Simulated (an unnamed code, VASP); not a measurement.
# U2AsSe: LDA and r²SCAN

The system is a periodic cell of composition U2AsSe. A relaxation at fixed volume at the r²SCAN-D4+U level (8 atoms, 6×6×6 k mesh) finished in 4.0 min in the unnamed code, on 8 threads of an Arm Neoverse V1, building on an earlier run.

Starting cell: 8 atoms, edges of 7.436 Å, angles of 132.1°, 132° and 70.2°, 27.79 Å³ per atom. Relaxation at fixed volume, computed with the unnamed code. Further output: populations. Settings: plane waves to 500 eV with PAW; a 6×6×6 k mesh; spin-polarised; started from an earlier run. r²SCAN-D4+U (U = 2 eV on U) took 4.0 min on 8 threads of an Arm Neoverse V1. Result: no gap, net moment 12.49 μB.

The cell is the same as at the start above. Single point with forces, stress and populations, computed with VASP 6.6.1. Settings: plane waves to 500 eV with PAW (As, Se, U); a 6×6×6 k mesh; spin-polarised; LDA+U (U = 4 eV on U). Result: no gap, pressure −4.8 GPa, largest force 0.066 eV/Å, net moment 12.26 μB.

The r²SCAN-D4+U run was launched with `dft run input.yaml --threads 8 --pin off --max-ram 12288MiB --backend cpu --events-out ev --progress --plain --runs-dir out`.

Each time is the wall time of a single run on a host shared with other jobs, which makes it rough. The unnamed code was a development build of December 2026, and later builds may differ in speed. Some runs may not have reached the lowest state. The results hold for the settings shown, and need not be converged.
